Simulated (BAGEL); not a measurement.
# C4H4S at 3 levels of theory: results, times and hardware

C4H4S (SMILES C#CC(C)=S) has 9 atoms, and is taken here as neutral and with spin multiplicity 1. A run at the B3LYP/6-31G* level (82 basis functions) needed 9.6 s in BAGEL, on 1 thread of an Arm Neoverse V1.

Neighbour distances: C–S 1.64 Å, C–C 1.20 to 1.49 Å, C–H 1.05 to 1.09 Å. Single points, run with BAGEL 1.2.2. Settings: 6-31G* (82 functions); density fitting with qzvpp-jkfit. Hardware for each run: 1 thread of an Arm Neoverse V1.

| Method | Energy (hartree) | HOMO–LUMO gap (eV) | Dipole (D) | Wall time |
| --- | --- | --- | --- | --- |
| HF | −551.21782 | 10.09 | 3.17 | 1.7 s |
| B3LYP | −552.92396 | 3.34 | 2.79 | 9.6 s |
| PBE0 | −552.57485 | 3.74 | 2.81 | 10 s |

No ratio to HF is drawn for B3LYP or PBE0, because of a very short run.

The B3LYP run was launched with `BAGEL_NUM_THREADS=1 BAGEL job.json > job.out`.

Times are wall-clock times, each measured once on a shared host, where other jobs can slow it. Results belong to these settings; their convergence is not shown here.
